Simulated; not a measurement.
# The cost of calculations on Ta7AsO19

The system is a supercell of composition Ta7AsO19 with a charge of −1 per cell. A run at the HSE06 level (27 atoms, 1×1×1 shifted k mesh) took 1.7 min, on 8 threads of an Arm Neoverse V1, building on an earlier run. Every run below took under five minutes.

Cell: 27 atoms, edges of 12.505, 6.727 and 13.272 Å, angles of 68.6°, 30.1° and 81.3°, 18.07 Å³ per atom. Single points with forces, run with an electronic-structure code. Settings: a 1×1×1 shifted k mesh; spin-polarised; total moment held. Hardware for each run: 8 threads of an Arm Neoverse V1.

| Method | Basis | Gap (eV) | Largest force (eV/Å) | Net moment (μB) | Wall time | Notes |
| --- | --- | --- | --- | --- | --- | --- |
| PBEsol | PAW (an earlier set), 550 eV | 0.23 | 0.028 | 1.00 | 10 s |  |
| r²SCAN | PAW (an earlier set), 500 eV | 0.34 | 0.366 | 1.00 | 23 s |  |
| HSE06 | PAW (an earlier set), 420 eV | 0.74 | 0.577 | 1.00 | 1.7 min | started from an earlier run; also populations, field gradients and analysis of states |

No ratio to PBEsol is drawn for r²SCAN or HSE06, since the runs differ in settings. At one k point in this cell, the results of HSE06 may be off.

The HSE06 run was launched with `dft run input.yaml --threads 8 --pin off --max-ram 19783MiB --backend cpu --events-out ev --progress --plain --runs-dir out`.

Each time is the wall time of a single run on a shared host, where other jobs can slow it. The times of the program are those of a development build of December 2026. With spin, its times can include a search for a lower state. Gaps lie between the cell's highest filled and lowest empty level on the k mesh. The 1×1×1 mesh is coarse, and a denser one would cost more. Results belong to these settings; their convergence is not shown here.
